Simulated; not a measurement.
# Timings for C7H6BN: r²SCAN, CCSD(T) and more

C7H6BN (SMILES C=CB1C=CC=C1C#N) has 15 atoms, and is taken here as neutral and with spin multiplicity 1. A run at the CCSD(T)/def2-SVP level (156 basis functions) finished in 4.2 min, on 2 threads of an AMD EPYC (Zen 3).

Neighbour distances: C–N 1.16 Å, C–C 1.35 to 1.50 Å, B–C 1.53 to 1.61 Å, C–H 1.09 to 1.10 Å. Single points, run with an electronic-structure code. Hardware for each run: 2 threads of an AMD EPYC (Zen 3).
- MP2 (def2-TZVPP, 363 functions; 9 frozen orbitals): 71 s; energy −349.12581 hartree, correlation energy −1.35737 hartree
- CCSD(T) (def2-SVP, 156 functions; 9 frozen orbitals): 4.2 min; energy −348.61518 hartree, correlation energy −1.23206 hartree

No ratio is drawn from the two times, since the runs differ in settings.

Another geometry was used too. Neighbour distances: C–N 1.15 Å, C–C 1.34 to 1.47 Å, B–C 1.53 to 1.60 Å, C–H 1.08 to 1.09 Å. Single point, computed with an electronic-structure code. Settings: def2-SVP (156 functions); no search from other starts. r²SCAN-D4 took 9.6 s on 2 threads of an AMD EPYC (Zen 3). Result: energy −349.40739 hartree, HOMO–LUMO gap 1.77 eV.

The CCSD(T)/def2-SVP run was launched with `dft run input.yaml --threads 2 --pin off --max-ram 5220MiB --events-out events.jsonl --progress --plain --runs-dir runs`.

Times are wall-clock times, each measured once on a shared host, where other jobs can slow it. The program was a development build of December 2026, and later builds may differ in speed. Unless noted, its times include a search for a lower state from other starts. The results hold for the settings shown, and need not be converged.
